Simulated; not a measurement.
# How long does CCSD(T) take for C2H8BNS?

C2H8BNS has 13 atoms, and is taken here as neutral and with spin multiplicity 1. A run at the CCSD(T)/def2-TZVPP level (278 basis functions) needed 67 s, on 8 threads of a virtual AMD Turin. Every run below took under five minutes.

Neighbour distances include: B–S 1.70 Å, C–N 1.48 Å, B–N 1.63 Å, B–C 1.57 Å. The geometry need not be a minimum. Single points, run with an electronic-structure code. Each one ran with 8 threads of a virtual AMD Turin.

| Method | Basis | Energy (hartree) | Correlation energy (hartree) | HOMO–LUMO gap (eV) | Wall time | Notes |
| --- | --- | --- | --- | --- | --- | --- |
| LDA | def2-TZVPP (278 functions) | −556.06610 | – | – | 1.4 s |  |
| PBE-D4 | def2-TZVPP (278 functions) | −558.55161 | – | – | 1.8 s |  |
| B97M-V | def2-TZVPP (278 functions) | −558.84410 | – | – | 5.5 s |  |
| r²SCAN-D4 | def2-TZVPP (278 functions) | −558.81553 | – | – | 2.7 s |  |
| HF | STO-3G (37 functions) | −550.75019 | – | – | 0.30 s |  |
| B3LYP-D4 | def2-TZVPP (278 functions) | −558.98419 | – | – | 2.2 s |  |
| PBE0-D4 | def2-TZVPP (278 functions) | −558.60918 | – | 5.36 | 2.6 s |  |
| ωB97M-V | def2-TZVPP (278 functions) | −558.83092 | – | – | 5.0 s |  |
| B2PLYP | def2-TZVPP (278 functions) | −558.66336 | – | – | 4.3 s | 9 frozen orbitals |
| MP2 | def2-QZVPP (538 functions) | −558.10199 | −0.91173 | – | 14 s | 9 frozen orbitals |
| RPA@PBE | def2-TZVPP (278 functions) | −558.54843 | −1.42799 | – | 3.8 s | 9 frozen orbitals |
| CCSD(T) | def2-TZVPP (278 functions) | −558.11501 | −0.94343 | – | 67 s | 9 frozen orbitals |

On like hardware and at like settings, B2PLYP/def2-TZVPP took about 2.4 times as long as PBE-D4/def2-TZVPP, RPA@PBE/def2-TZVPP about 2.1 times and CCSD(T)/def2-TZVPP about 37 times. No ratio to PBE-D4/def2-TZVPP is drawn for MP2/def2-QZVPP, since the runs differ in settings.

The CCSD(T)/def2-TZVPP run was launched with `dft run in.yaml --threads 8 --pin off --events-out ev --progress --plain --max-ram 19148MiB`.

Each time is the wall time of a single run on a host shared with other jobs, which makes it rough. The program was a development build of December 2026, and later builds may differ in speed. Unless noted, its times include a search for a lower state from other starts. Results belong to these settings; their convergence is not shown here.
